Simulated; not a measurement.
# AlHClF3 at 2 levels of theory: results, times and hardware

AlHClF3 has 6 atoms, and is taken here as neutral and with spin multiplicity 1. A geometry optimisation at the PBE0-D4/def2-SVP level (83 basis functions) took 21 s, on 2 threads of an Arm Neoverse V1. Every run below took under a minute.

Neighbour distances at the start: Al–Cl 2.18 Å, Al–F 1.64 Å, F–H 0.91 Å. No bond of normal length joins AlClF2 and HF, which come within 2.63 Å. Geometry optimisation, computed with an electronic-structure code. Settings: def2-SVP (83 functions). PBE0-D4 took 21 s on 2 threads of an Arm Neoverse V1. Result: energy −1001.99477 hartree, dipole 2.91 D.

Neighbour distances at the start: Al–Cl 2.19 Å, Al–F 1.66 Å, F–H 0.93 Å. No bond of normal length joins AlClF2 and HF, which come within 2.57 Å. Geometry optimisation, run with an electronic-structure code. Settings: def2-SVP (83 functions). PBE took 14 s on 2 threads of an Arm Neoverse V1. Result: energy −1001.92782 hartree, dipole 2.46 D.

The PBE0-D4 run was launched with `dft run input.yaml --threads 2 --pin off --max-ram 3072MiB --backend cpu --events-out ev --progress --plain --runs-dir out`.

Each time is the wall time of a single run on a host shared with other jobs, which makes it rough. The times of the program are those of a development build of December 2026. Unless noted, its times include a search for a lower state from other starts. Results belong to these settings; their convergence is not shown here.
